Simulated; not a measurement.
Ti2IrCo: results and run times by method

The system is a crystal of composition Ti2IrCo. A relaxation of cell and atoms at the r²SCAN level (4 atoms, 14×14×14 k mesh) needed 2.1 min, on 1 thread of an Intel Xeon 6975P-C (Granite Rapids). Every run below took under five minutes.

Starting cell: 4 atoms, space group Fm-3m, edges of 4.322 Å, angles of 60°, 14.27 Å³ per atom. Relaxations of cell and atoms, computed with an electronic-structure code. Further output: populations. Settings: a 14×14×14 k mesh; spin-polarised.

Method  Basis        Relaxed volume (Å³/atom)  Gap (eV)  Net moment (μB)  Wall time  Hardware
PBE     PAW, 420 eV  14.36                     none      1.62             2.1 min    1 thread, Arm Neoverse V1
r²SCAN  PAW, 500 eV  14.24                     none      1.68             2.1 min    1 thread, Intel Xeon 6975P-C (Granite Rapids)

No ratio is drawn from the two times, since the runs differ in hardware and settings.

The r²SCAN run was launched with:
    dft run input.yaml --threads 1 --pin off --max-ram 2560MiB --backend cpu --events-out ev --progress --plain --runs-dir out

Times are wall-clock times, each measured once on a shared host, where other jobs can slow it. The program was a development build of December 2026, and later builds may differ in speed. With spin, its times can include a search for a lower state. Some runs may not have reached the lowest state. Results belong to these settings; their convergence is not shown here.
